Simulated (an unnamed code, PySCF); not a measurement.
# Timings for C6H9PS: r²SCAN, CCSD(T) and more

C6H9PS (SMILES CCc1pcc(C)s1) has 17 atoms, and is taken here as neutral and with spin multiplicity 1. A run at the CCSD(T)/def2-SVP level (165 basis functions) took 62 s in the unnamed code, on 4 threads of an Arm Neoverse V1.

Neighbour distances: C–S 1.74 Å, C–P 1.74 to 1.78 Å, C–C 1.38 to 1.54 Å, C–H 1.10 to 1.11 Å. Single points, run with the unnamed code. Hardware for each run: 4 threads of an Arm Neoverse V1.
- MP2 (def2-TZVPP, 396 functions; 16 frozen orbitals): 20 s; energy −972.13247 hartree, correlation energy −1.33097 hartree
- CCSD(T) (def2-SVP, 165 functions; 16 frozen orbitals): 62 s; energy −971.48849 hartree, correlation energy −1.19744 hartree

No ratio is drawn from the two times, since the runs differ in settings.

Another geometry was used too. Neighbour distances: C–S 1.73 Å, C–P 1.71 to 1.77 Å, C–C 1.35 to 1.53 Å, C–H 1.08 to 1.09 Å. NMR calculation with field gradients, computed with PySCF 2.14.0 (with in-house routines). Settings: pcSseg-1 (195 functions); density fitting; PBE0. Result: mean C shielding 87.6 ppm, mean H shielding 28.77 ppm, HOMO–LUMO gap 5.28 eV.

Neighbour distances: C–S 1.73 Å, C–P 1.71 to 1.77 Å, C–C 1.35 to 1.53 Å, C–H 1.08 to 1.09 Å. Single point, computed with the unnamed code. Settings: def2-SVP (165 functions); no search from other starts. r²SCAN-D4 took 2.8 s on 4 threads of an Arm Neoverse V1. Result: energy −973.00734 hartree.

The CCSD(T)/def2-SVP run was launched with `dft run input.yaml --threads 4 --pin off --max-ram 7830MiB --events-out events.jsonl --progress --plain --runs-dir runs`.

Each time is the wall time of a single run on a host shared with other jobs, which makes it rough. The times of the unnamed code are those of a development build of December 2026. Unless noted, its times include a search for a lower state from other starts. The results hold for the settings shown, and need not be converged.
